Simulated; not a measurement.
# K2Na at 10 levels of theory: results, times and hardware

K2Na has 3 atoms, and is taken here as neutral and with spin multiplicity 4, which need not be its ground state. A run at the CCSD(T)/def2-TZVPP level (98 basis functions) needed 6.0 s, on 4 threads of an Arm Neoverse V1, building on an earlier run. Every run below took under ten seconds.

Neighbour distances: K–K 5.01 Å, K–Na 4.58 Å. Single points, computed with an electronic-structure code. Settings: unrestricted; no search from other starts. Each one ran with 4 threads of an Arm Neoverse V1.

| Method | Basis | Energy (hartree) | Correlation energy (hartree) | Wall time | Notes |
| --- | --- | --- | --- | --- | --- |
| PBE | def2-TZVP (98 functions) | −1361.54834 | – | 1.8 s | started from an earlier run |
| revPBE | def2-TZVP (98 functions) | −1361.85773 | – | 1.9 s | started from an earlier run |
| r²SCAN | def2-TZVP (98 functions) | −1361.99433 | – | 5.5 s | started from an earlier run |
| HF | STO-3G (35 functions) | −1345.83427 | – | 0.15 s |  |
| B3LYP | def2-TZVP (98 functions) | −1362.14142 | – | 2.5 s | started from an earlier run |
| BHLYP | def2-TZVP (98 functions) | −1362.10505 | – | 3.1 s | started from an earlier run |
| HSE06 | def2-TZVP (98 functions) | −1361.63758 | – | 3.0 s | started from an earlier run |
| MP2 | def2-TZVP (98 functions) | −1360.64224 | −0.48715 | 1.0 s | 11 frozen orbitals; started from an earlier run |
| RPA@PBE | def2-TZVP (98 functions) | −1360.91687 | −0.77426 | 2.2 s | 11 frozen orbitals; started from an earlier run |
| CCSD(T) | def2-TZVPP (98 functions) | −1360.68000 | −0.52491 | 6.0 s | 11 frozen orbitals; started from an earlier run |

No ratio to PBE/def2-TZVP is drawn for the higher levels, because of different settings or a start from an earlier run.

The CCSD(T)/def2-TZVPP run was launched with `dft run in.yaml --threads 4 --pin off --events-out ev --progress --plain --max-ram 3916MiB`.

Times are wall-clock times, each measured once on a host shared with other jobs, which makes it rough. The times of the program are those of a development build of December 2026. Results belong to these settings; their convergence is not shown here.
